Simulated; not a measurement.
# The cost of calculations on GeSi2HF2

GeSi2HF2 (SMILES F[Si]1(F)[SiH]=[Ge+]1) has 6 atoms, and is taken here with a charge of +1 and with spin multiplicity 3, which need not be its ground state. A run at the PBE0/def2-TZVPD level (229 basis functions) took 2.0 min, on 1 thread of an Intel Xeon at 2.5 GHz (Skylake/Cascade Lake). Every run below took under five minutes.

Neighbour distances: Ge–Si 2.22 to 2.36 Å, Si–Si 2.48 Å, Si–F 1.59 to 1.61 Å, Si–H 1.50 Å. Single point, computed with an electronic-structure code. Settings: def2-TZVPD (229 functions); unrestricted. PBE0 took 2.0 min on 1 thread of an Intel Xeon at 2.5 GHz (Skylake/Cascade Lake). Result: energy −2855.40795 hartree.

Neighbour distances: Ge–Si 2.22 to 2.36 Å, Si–Si 2.48 Å, Si–F 1.59 to 1.61 Å, Si–H 1.50 Å. Single point, run with an electronic-structure code. Settings: def2-SVP (101 functions); unrestricted; no search from other starts. r²SCAN-D4 took 13 s on 1 thread of an Intel Xeon at 2.5 GHz (Skylake/Cascade Lake). Result: energy −2855.23351 hartree.

The PBE0/def2-TZVPD run was launched with `dft run input.yaml --threads 1 --pin off --max-ram 2610MiB --events-out events.jsonl --progress --plain --runs-dir runs`.

Times are wall-clock times, each measured once on a host shared with other jobs, which makes it rough. The program was a development build of December 2026, and later builds may differ in speed. Unless noted, its times include a search for a lower state from other starts. Results belong to these settings; their convergence is not shown here.
